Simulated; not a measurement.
# MgS2: results and run times by method

The system is a periodic cell of composition MgS2. A run at the G₀W₀@PBE level (3 atoms, 4×4×4 k mesh) took 2.8 min, on 2 threads of an Arm Neoverse N1.

Cell: 3 atoms, edges of 3.945, 3.945 and 5.107 Å, angles of 112.7°, 112.7° and 59.9°, 20.52 Å³ per atom. Single points, run with an electronic-structure code. Settings: no spin polarisation.

| Method | Basis | k mesh | Gap (eV) | Pressure (GPa) | Largest force (eV/Å) | Correlation energy (eV/atom) | Wall time | Hardware | Notes |
| --- | --- | --- | --- | --- | --- | --- | --- | --- | --- |
| PBE | PAW, 420 eV | 6×6×4 | 0.95 | 1.4 | 0.189 | – | 0.92 s | 4 threads, Arm Neoverse V2 | also forces, stress and fields on a grid |
| r²SCAN | PAW, 500 eV | 8×8×6 | 1.36 | 0.0 | 0.002 | – | 16 s | 2 threads, Arm Neoverse N1 | also forces, stress and bands on a path |
| HF | PAW, 420 eV | 6×6×4 | 8.97 | 2.8 | 0.665 | – | 2.8 min | 2 threads, Arm Neoverse N1 | also forces, stress and bands on a path |
| HSE06 | PAW, 420 eV | 6×6×4 | 2.04 | −0.3 | 0.151 | – | 2.2 min | 2 threads, Arm Neoverse N1 | also forces, stress and bands on a path |
| PBE0 | PAW, 420 eV | 6×6×4 | 2.75 | −0.3 | 0.181 | – | 2.2 min | 2 threads, Arm Neoverse N1 | also forces, stress and bands on a path |
| RPA@PBE | norm-conserving potentials, 1143 eV | 4×4×4 | – | – | – | −10.066 | 21 min | 1 × NVIDIA H100 + 2 threads, AMD EPYC 7R13 (Zen 3) | response to 270 eV, extrapolated; also fields on a grid |
| G₀W₀@PBE | PAW, 420 eV | 4×4×4 | 2.28 | – | – | – | 2.8 min | 2 threads, Arm Neoverse N1 | 183 empty bands; screening to 120 eV; contour deformation |

On like hardware and at like settings, PBE0 took about 0.77 times as long as HF. A ratio under one can come from fewer iterations or a quieter host. No ratio to HF is drawn for RPA@PBE or G₀W₀@PBE, since the runs differ in hardware or settings. The gap is 1.09 eV wider with HSE06 than with PBE. The 2.28 eV of G₀W₀@PBE is a quasiparticle gap; its starting point has 0.98 eV.

The starting cell is the same as above. Relaxation of cell and atoms, run with an electronic-structure code. Settings: plane waves to 420 eV with PAW; a 6×6×4 k mesh; no spin polarisation. HSE06 took 4.0 min on 2 threads of an Arm Neoverse N1. Result: relaxed volume 20.51 Å³/atom, gap 2.12 eV.

Starting cell: 3 atoms, edges of 3.987, 3.987 and 5.123 Å, angles of 112.9°, 112.9° and 59.9°, 20.98 Å³ per atom. Relaxations of cell and atoms, run with an electronic-structure code. Settings: an 8×8×6 k mesh; no spin polarisation.

| Method | Basis | Relaxed volume (Å³/atom) | Gap (eV) | Wall time | Hardware | Notes |
| --- | --- | --- | --- | --- | --- | --- |
| PBE-D3(BJ) | PAW, 420 eV | 20.08 | 0.94 | 20 s | 1 thread, Intel Xeon Platinum 8375C (Ice Lake) |  |
| r²SCAN | PAW, 500 eV | 20.52 | 1.36 | 57 s | 2 threads, Arm Neoverse N1 | also fields on a grid |

No ratio is drawn from the two times, since the runs differ in hardware and settings.

The G₀W₀@PBE run was launched with `dft run input.yaml --threads 2 --pin off --max-ram 2211MiB --backend cpu --events-out ev --progress --plain --runs-dir out`.

Each time is the wall time of a single run on a host shared with other jobs, which makes it rough. Other jobs may have used the GPU too. The program was a development build of December 2026, and later builds may differ in speed. Gaps are read on the k mesh, which can miss the band edges. Results belong to these settings; their convergence is not shown here.
